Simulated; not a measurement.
GaAlSnH3: results and run times by method

GaAlSnH3 (SMILES [Al][Sn].[Ga].[H].[H].[H]) has 6 atoms, and is taken here as neutral and with spin multiplicity 2. A run at the r²SCAN-D4/def2-SVP level (91 basis functions) needed 2.2 s, on 2 threads of an Intel Xeon 6975P-C (Granite Rapids). Every run below took under a minute.

Neighbour distances: Al–Sn 2.60 Å. No bond of normal length joins its 5 pieces, which come within 2.19 Å. Single points, run with an electronic-structure code. Settings: unrestricted. Hardware for each run: 2 threads of an Intel Xeon 6975P-C (Granite Rapids).

Method     Basis                    Energy (hartree)  Wall time  Notes
r²SCAN-D4  def2-SVP (91 functions)  −2382.95919       2.2 s      no search from other starts; core potential
HF         STO-3G (57 functions)    −8104.70908       29 s

No ratio is drawn from the two times, since the runs differ in settings. ⟨S²⟩ of the unrestricted determinant reaches 2.95, against 0.75 for a pure spin state.

The r²SCAN-D4/def2-SVP run was launched with:
    dft run input.yaml --threads 2 --pin off --max-ram 4350MiB --events-out events.jsonl --progress --plain --runs-dir runs

Each time is the wall time of a single run on a host shared with other jobs, which makes it rough. The times of the program are those of a development build of December 2026. Unless noted, its times include a search for a lower state from other starts. Results belong to these settings; their convergence is not shown here.
